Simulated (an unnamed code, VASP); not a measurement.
# The cost of calculations on ZnAl2O4

The system is a crystal of composition ZnAl2O4. A run at the HSE06 level (14 atoms, 4×4×4 k mesh) finished in 54 s in the unnamed code, on 8 threads of an Arm Neoverse V2.

Cell: 14 atoms, space group Fd-3m, edges of 5.712 Å, angles of 60°, 9.41 Å³ per atom. Single points with forces, stress and bands on a path, computed with the unnamed code. Settings: no spin polarisation. Each one ran with 8 threads of an Arm Neoverse V2.
- PBE (plane waves to 420 eV with PAW; 6×6×6 mesh): 3.1 s; gap 4.11 eV, pressure 7.1 GPa, largest force 0.077 eV/Å
- r²SCAN (plane waves to 500 eV with PAW; 6×6×6 mesh): 3.5 s; gap 4.77 eV, pressure 0.0 GPa, largest force 0.000 eV/Å
- HSE06 (plane waves to 420 eV with PAW; 4×4×4 mesh): 54 s; gap 5.99 eV, pressure 0.1 GPa, largest force 0.074 eV/Å
- PBE0 (plane waves to 420 eV with PAW; 4×4×4 mesh): 55 s; gap 6.72 eV, pressure 0.0 GPa, largest force 0.068 eV/Å

No ratio to PBE is drawn for r²SCAN, HSE06 or PBE0, since the runs differ in settings.

Starting cell: 14 atoms, space group Fd-3m, edges of 5.717 Å, angles of 60°, 9.44 Å³ per atom. Relaxations of cell and atoms, run with VASP 6.6.1. Settings: plane waves to 600 eV with PAW (Al, O, Zn); a 6×6×6 k mesh; no spin polarisation.
- PBE: relaxed volume 9.75 Å³/atom, gap 3.85 eV
- r²SCAN: relaxed volume 9.40 Å³/atom, gap 4.79 eV

The cell relaxes to 9.40 Å³ per atom with r²SCAN, against 9.75 with PBE.

The HSE06 run was launched with `dft run input.yaml --threads 8 --pin off --max-ram 20275MiB --backend cpu --events-out ev --progress --plain --runs-dir out`.

Each time is the wall time of a single run on a shared host, where other jobs can slow it. The unnamed code was a development build of December 2026, and later builds may differ in speed. Gaps are read on the k mesh, which can miss the band edges. Results belong to these settings; their convergence is not shown here.
